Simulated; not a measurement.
# How long does r²SCAN take for LiPb?

The system is a crystal of composition LiPb. A run at the r²SCAN level (2 atoms, 18×18×12 k mesh) finished in 1.9 min, on 1 thread of an Arm Neoverse V1. Every run below took under five minutes.

Cell: 2 atoms, space group P-6m2, edges of 3.449, 3.449 and 4.670 Å, angles of 90°, 90° and 120°, 24.06 Å³ per atom. Single points with forces, stress, bands on a path, DOS, Bader charges and populations, computed with an electronic-structure code. Settings: an 18×18×12 k mesh; no spin polarisation. Each run used 1 thread of an Arm Neoverse V1.
- PBE (plane waves to 420 eV with PAW): 55 s; no gap, pressure 0.0 GPa
- PBEsol (plane waves to 420 eV with PAW; also fields on a grid): 57 s; no gap, pressure −1.6 GPa
- r²SCAN (plane waves to 500 eV with PAW; also fields on a grid): 1.9 min; no gap, pressure −0.7 GPa

No ratio to PBE is drawn for r²SCAN, since the runs differ in settings.

The r²SCAN run was launched with `dft run input.yaml --threads 1 --pin off --max-ram 2048MiB --backend cpu --events-out ev --progress --plain --runs-dir out`.

Each time is the wall time of a single run on a shared host, where other jobs can slow it. The times of the program are those of a development build of December 2026. Results belong to these settings; their convergence is not shown here.
